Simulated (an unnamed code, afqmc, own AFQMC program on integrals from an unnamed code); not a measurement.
What PBE and CCSDT(Q) cost for WF

WF has 2 atoms, and is taken here as neutral and with spin multiplicity 4, which need not be its ground state. A run at the CCSDT(Q)/def2-TZVPP level (87 basis functions) needed 46 s in the unnamed code, on one NVIDIA H100 GPU and 2 threads of an AMD EPYC 7R13 (Zen 3).

Neighbour distances: W–F 1.84 Å. Single points, computed with the unnamed code. Settings: core potential.

Method    Basis                      Energy (hartree)  Correlation energy (hartree)  Wall time  Hardware                                            Notes
PBE       def2-TZVPP (87 functions)  −166.82333        –                             18 s       1 thread, AMD EPYC 7R13 (Zen 3)                     unrestricted
r²SCAN    def2-TZVPP (87 functions)  −166.88053        –                             35 s       1 thread, AMD EPYC 7R13 (Zen 3)                     unrestricted
HF        def2-TZVPP (87 functions)  −165.84929        –                             7.5 s      1 thread, AMD EPYC 7R13 (Zen 3)                     unrestricted
B3LYP     def2-TZVPP (87 functions)  −166.90686        –                             9.5 s      1 thread, AMD EPYC 7R13 (Zen 3)                     unrestricted
PBE0      def2-TZVPP (87 functions)  −166.77432        –                             8.5 s      1 thread, AMD EPYC 7R13 (Zen 3)                     unrestricted
ωB97M-V   def2-TZVPP (87 functions)  −166.77019        –                             27 s       1 thread, AMD EPYC 7R13 (Zen 3)                     unrestricted
B2PLYP    def2-TZVPP (87 functions)  −166.63400        –                             17 s       1 thread, AMD EPYC 7R13 (Zen 3)                     5 frozen orbitals; unrestricted
MP2       def2-SVP (46 functions)    −166.10243        −0.39847                      2.9 s      1 thread, Arm Neoverse V2                           no frozen orbitals; unrestricted; also forces
RPA@PBE   def2-TZVPP (87 functions)  −166.41281        −0.60804                      21 s       1 thread, AMD EPYC 7R13 (Zen 3)                     5 frozen orbitals; unrestricted
CCSD(T)   def2-TZVPP (87 functions)  −166.23774        −0.40769                      48 s       1 × NVIDIA H100 + 2 threads, AMD EPYC 7R13 (Zen 3)  5 frozen orbitals; restricted open-shell
CCSDT(Q)  def2-TZVPP (87 functions)  −166.24010        −0.41006                      46 s       1 × NVIDIA H100 + 2 threads, AMD EPYC 7R13 (Zen 3)  5 frozen orbitals; restricted open-shell

No ratio to PBE/def2-TZVPP is drawn for the higher levels, because of different hardware or settings or searches for a lower state. ⟨S²⟩ of the unrestricted determinant reaches 4.45, against 3.75 for a pure spin state. CCSDT(Q)/def2-TZVPP lies 2.36 millihartree below CCSD(T)/def2-TZVPP.

The geometry is the same as above. Single point, computed with afqmc (an in-house AFQMC program). Settings: def2-SVP (46 functions); restricted open-shell; 13 correlated electrons; integrals made beforehand. AFQMC/HF (phaseless, with the HF trial state; statistical error 2.72 millihartree) result: energy −165.99958 hartree.

The CCSDT(Q)/def2-TZVPP run was launched with:
    dft run in.yaml --threads 2 --pin off --events-out ev --progress --plain --max-ram 24576MiB --backend cuda --devices 0, --max-vram 18GiB

Each time is the wall time of a single run on a shared host, where other jobs can slow it. Other jobs may have used the GPU too. The times of the unnamed code are those of a development build of December 2026. Unless noted, its times include a search for a lower state from other starts. Results belong to these settings; their convergence is not shown here.
